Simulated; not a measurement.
# How long does r²SCAN take for CH3Cl2Sc?

CH3Cl2Sc has 7 atoms, and is taken here as neutral and with spin multiplicity 1. A run at the r²SCAN-D4/def2-SVP level (96 basis functions) needed 3.3 s, on 2 threads of an Intel Xeon Platinum 8259CL (Cascade Lake).

Neighbour distances: Sc–C 2.55 Å, C–Cl 1.67 Å, Sc–H 1.80 to 1.82 Å. Single points, run with an electronic-structure code. Hardware for each run: 2 threads of an Intel Xeon Platinum 8259CL (Cascade Lake).

| Method | Basis | Energy (hartree) | HOMO–LUMO gap (eV) | Wall time | Notes |
| --- | --- | --- | --- | --- | --- |
| r²SCAN-D4 | def2-SVP (96 functions) | −1720.31776 | 0.70 | 3.3 s | no search from other starts |
| HF | STO-3G (44 functions) | −1700.29689 | – | 0.55 s |  |

No ratio is drawn from the two times, since the runs differ in settings.

The r²SCAN-D4/def2-SVP run was launched with `dft run input.yaml --threads 2 --pin off --max-ram 5220MiB --events-out events.jsonl --progress --plain --runs-dir runs`.

Times are wall-clock times, each measured once on a shared host, where other jobs can slow it. The times of the program are those of a development build of December 2026. Unless noted, its times include a search for a lower state from other starts. The results hold for the settings shown, and need not be converged.
